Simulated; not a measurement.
The cost of calculations on LiAlPN2H

LiAlPN2H has 6 atoms, and is taken here as neutral and with spin multiplicity 1. A run at the r²SCAN-D4/def2-SVP level (78 basis functions) took 1.2 s, on 2 threads of an Intel Xeon at 2.6 GHz (Ice Lake). Every run below took under ten seconds.

Neighbour distances include: P–N 1.56 to 1.63 Å, Al–N 1.74 Å, Li–P 2.64 Å, Li–Al 2.84 Å. Single points, run with an electronic-structure code. Hardware for each run: 2 threads of an Intel Xeon at 2.6 GHz (Ice Lake).

Method     Basis                    Energy (hartree)  Wall time  Notes
r²SCAN-D4  def2-SVP (78 functions)  −701.04612        1.2 s      no search from other starts
HF         STO-3G (34 functions)    −691.27857        0.16 s

No cost ratio is given, since the runs differ in settings.

The r²SCAN-D4/def2-SVP run was launched with:
    dft run input.yaml --threads 2 --pin off --max-ram 4350MiB --events-out events.jsonl --progress --plain --runs-dir runs

Times are wall-clock times, each measured once on a host shared with other jobs, which makes it rough. The times of the program are those of a development build of December 2026. Unless noted, its times include a search for a lower state from other starts. The results hold for the settings shown, and need not be converged.
